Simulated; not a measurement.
# What revPBE0 and LC-ωPBE cost for Cs4H5

Cs4H5 has 9 atoms, and is taken here with a charge of −2 and with spin multiplicity 2. A run at the LC-ωPBE/def2-SVPD level (148 basis functions) needed 49 s, on 4 threads of an Arm Neoverse V2.

Neighbour distances: Cs–Cs 4.04 to 5.36 Å, Cs–H 2.72 to 3.10 Å. The geometry need not be a minimum. Single point, computed with an electronic-structure code. Settings: def2-SVPD (148 functions); unrestricted; core potential. LC-ωPBE took 49 s on 4 threads of an Arm Neoverse V2. Result: energy −83.59334 hartree.

Another geometry was used too. Neighbour distances: Cs–Cs 4.30 to 5.55 Å, Cs–H 2.98 to 3.22 Å. The geometry need not be a minimum. Single point with forces, computed with an electronic-structure code. Settings: def2-mTZVP (131 functions); unrestricted; no search from other starts; core potential. revPBE0 took 43 s on 4 threads of an Arm Neoverse V2. Result: energy −83.55040 hartree.

The LC-ωPBE/def2-SVPD run was launched with `dft run in.yaml --threads 4 --pin off --events-out ev --progress --plain --max-ram 3916MiB`.

Each time is the wall time of a single run on a shared host, where other jobs can slow it. The times of the program are those of a development build of December 2026. Unless noted, its times include a search for a lower state from other starts. Results belong to these settings; their convergence is not shown here.
